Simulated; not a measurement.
The cost of calculations on CTa

CTa has 2 atoms, and is taken here with a charge of +1 and with spin multiplicity 1. A run at the B2PLYP/def2-QZVPP level (138 basis functions) needed 12 s, on one NVIDIA H100 GPU and 2 threads of an AMD EPYC 7R13 (Zen 3).

Neighbour distances: Ta–C 1.67 Å. Single points, computed with an electronic-structure code. Settings: core potential.

Method    Basis                       Energy (hartree)  Correlation energy (hartree)  Wall time  Hardware                                            Notes
PBE       def2-SVP (46 functions)     −94.52261         –                             9.5 s      1 thread, Intel Xeon 6975P-C (Granite Rapids)       unrestricted
B97M-V    def2-SVP (46 functions)     −94.53155         –                             31 s       1 thread, Intel Xeon 6975P-C (Granite Rapids)       unrestricted
r²SCAN    def2-SVP (46 functions)     −94.53621         –                             19 s       1 thread, Intel Xeon 6975P-C (Granite Rapids)       unrestricted
HF        def2-SVP (46 functions)     −93.72961         –                             2.4 s      1 thread, Intel Xeon 6975P-C (Granite Rapids)       unrestricted
B3LYP     def2-SVP (46 functions)     −94.55720         –                             5.0 s      1 thread, Intel Xeon 6975P-C (Granite Rapids)       unrestricted
PBE0      def2-SVP (46 functions)     −94.47623         –                             8.0 s      1 thread, Intel Xeon 6975P-C (Granite Rapids)       unrestricted
ωB97M-V   def2-SVP (46 functions)     −94.43605         –                             12 s       1 thread, Intel Xeon 6975P-C (Granite Rapids)       unrestricted
B2PLYP    def2-SVP (46 functions)     −94.31883         –                             11 s       1 thread, Intel Xeon 6975P-C (Granite Rapids)       5 frozen orbitals; unrestricted
B2PLYP    def2-QZVPP (138 functions)  −94.39318         –                             12 s       1 × NVIDIA H100 + 2 threads, AMD EPYC 7R13 (Zen 3)  5 frozen orbitals; unrestricted
MP2       def2-mTZVP (55 functions)   −93.93691         −0.17333                      1.5 s      1 thread, Intel Xeon 6975P-C (Granite Rapids)       5 frozen orbitals; unrestricted; no search from other starts; also forces
RPA@PBE   def2-SVP (46 functions)     −94.05050         −0.35132                      12 s       1 thread, Intel Xeon 6975P-C (Granite Rapids)       5 frozen orbitals; unrestricted
CCSD(T)   def2-mTZVP (55 functions)   −94.12020         −0.39306                      5.5 s      1 thread, Arm Neoverse V2                           1 frozen orbital; unrestricted; no search from other starts
CCSDT(Q)  def2-SVP (46 functions)     −93.96440         −0.27034                      7.0 s      1 thread, Intel Xeon 6975P-C (Granite Rapids)       5 frozen orbitals

No ratio to PBE/def2-SVP is drawn for the higher levels, because of different hardware or settings or searches for a lower state. Some correlated runs don't start from the lowest Hartree–Fock determinant. ⟨S²⟩ of the unrestricted determinant reaches 1.33, against 0.00 for a pure spin state. The T1 diagnostic reaches 0.047, so coupled cluster is less dependable here than usual.

The B2PLYP/def2-QZVPP run was launched with:
    dft run in.yaml --threads 2 --pin off --events-out ev --progress --plain --max-ram 24576MiB --backend cuda --devices 0, --max-vram 18GiB

Times are wall-clock times, each measured once on a shared host, where other jobs can slow it. Other jobs may have used the GPU too. The times of the program are those of a development build of December 2026. Unless noted, its times include a search for a lower state from other starts. The results hold for the settings shown, and need not be converged.
